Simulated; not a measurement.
# The cost of calculations on Sn32CO64

The system is a supercell of composition Sn32CO64 with a charge of −1 per cell. A run at the HSE06 level (97 atoms, 1×1×1 k mesh) finished in 73 s, on one NVIDIA H100 GPU and 4 threads of an AMD EPYC 7R13 (Zen 3), building on an earlier run. Every run below took under five minutes.

Cell: 97 atoms, edges of 11.626, 11.626 and 13.654 Å, angles of 54°, 54° and 71.9°, 12.45 Å³ per atom. Single points with forces, computed with an electronic-structure code. Settings: spin-polarised; total moment held. Each run used one NVIDIA H100 GPU and 4 threads of an AMD EPYC 7R13 (Zen 3).

| Method | Basis | k mesh | Gap (eV) | Largest force (eV/Å) | Net moment (μB) | Wall time | Notes |
| --- | --- | --- | --- | --- | --- | --- | --- |
| PBE | PAW (an earlier set), 420 eV | 2×2×2 shifted | 0.24 | 0.287 | 1.00 | 37 s | started from an earlier run; also populations, field gradients and analysis of states |
| r²SCAN | PAW (an earlier set), 500 eV | 1×1×1 | 1.34 | 0.475 | 1.00 | 17 s |  |
| HSE06 | PAW (an earlier set), 420 eV | 1×1×1 | 2.04 | 0.398 | 1.00 | 73 s | started from an earlier run; also populations, field gradients and analysis of states |

No ratio to PBE is drawn for r²SCAN or HSE06, since the runs differ in settings. At one k point in this cell, the results of HSE06 may be off.

Each time is the wall time of a single run on a shared host, where other jobs can slow it. Other jobs may have used the GPU too. The program was a development build of December 2026, and later builds may differ in speed. With spin, its times can include a search for a lower state. Gaps lie between the cell's highest filled and lowest empty level on the k mesh. The results hold for the settings shown, and need not be converged.
